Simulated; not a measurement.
# The cost of calculations on C4H12Cd2O2

C4H12Cd2O2 has 20 atoms, and is taken here as neutral and with spin multiplicity 1. A run at the RPA@PBE/def2-TZVP level (338 basis functions) took 30 s, on 4 threads of an Arm Neoverse V1, building on an earlier run. Every run below took under a minute.

Neighbour distances include: Cd–Cd 3.47 Å, Cd–O 2.13 to 2.23 Å, Cd–C 2.15 Å, C–C 1.53 Å. Single points, run with an electronic-structure code. Settings: no search from other starts. Each run used 4 threads of an Arm Neoverse V1.

| Method | Basis | Energy (hartree) | Correlation energy (hartree) | HOMO–LUMO gap (eV) | Dipole (D) | Wall time | Notes |
| --- | --- | --- | --- | --- | --- | --- | --- |
| BLYP-D4 | def2-TZVP (338 functions) | −645.61128 | – | 3.84 | – | 6.5 s | core potential; started from an earlier run |
| PBE-D4 | def2-TZVP (338 functions) | −645.41610 | – | 3.92 | 0.11 | 7.5 s | core potential; started from an earlier run; also forces |
| r²SCAN-D4 | def2-TZVP (338 functions) | −645.73055 | – | 4.40 | – | 14 s | core potential; started from an earlier run |
| HF | STO-3G (96 functions) | −11127.62125 | – | 15.03 | – | 1.4 s |  |
| PBE0-D4 | def2-TZVP (338 functions) | −645.41882 | – | 5.79 | – | 15 s | core potential; started from an earlier run |
| r²SCANh-D4 | def2-TZVP (338 functions) | −645.68338 | – | 5.08 | – | 19 s | core potential; started from an earlier run |
| ωB97X-V | def2-TZVP (338 functions) | −645.63223 | – | 9.82 | – | 30 s | core potential; started from an earlier run |
| MP2 | def2-TZVP (338 functions) | −644.26492 | −2.21975 | – | – | 16 s | 6 frozen orbitals; core potential; started from an earlier run |
| RPA@PBE | def2-TZVP (338 functions) | −645.18881 | −3.25805 | – | – | 30 s | 6 frozen orbitals; core potential; started from an earlier run |

No ratio to PBE-D4/def2-TZVP is drawn for the higher levels, since the runs differ in settings.

The RPA@PBE/def2-TZVP run was launched with `dft run in.yaml --threads 4 --pin off --events-out ev --progress --plain --max-ram 4787MiB`.

Times are wall-clock times, each measured once on a shared host, where other jobs can slow it. The times of the program are those of a development build of December 2026. The results hold for the settings shown, and need not be converged.
